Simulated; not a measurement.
# How long does r²SCAN take for ZnS?

The system is a periodic cell of composition ZnS. A run at the r²SCAN level (36 atoms, 8×8×8 k mesh) took 31 min, on 4 threads of an Arm Neoverse N1.

Cell: 36 atoms, space group R3m, edges of 56.549 Å, angles of 3.9°, 20.42 Å³ per atom. Single points with forces, stress, populations and field gradients, run with an electronic-structure code. Settings: an 8×8×8 k mesh; no spin polarisation. Hardware for each run: 4 threads of an Arm Neoverse N1.

| Method | Basis | Gap (eV) | Pressure (GPa) | Largest force (eV/Å) | Wall time |
| --- | --- | --- | --- | --- | --- |
| PBE | PAW, 420 eV | 1.98 | −0.8 | 0.081 | 16 min |
| r²SCAN | PAW, 500 eV | 2.53 | −3.0 | 0.079 | 31 min |

No cost ratio is given, since the runs differ in settings.

The r²SCAN run was launched with `dft run input.yaml --threads 4 --pin off --max-ram 8192MiB --backend cpu --events-out ev --progress --plain --runs-dir out`.

Each time is the wall time of a single run on a shared host, where other jobs can slow it. The program was a development build of December 2026, and later builds may differ in speed. Gaps are read on the k mesh, which can miss the band edges. The results hold for the settings shown, and need not be converged.
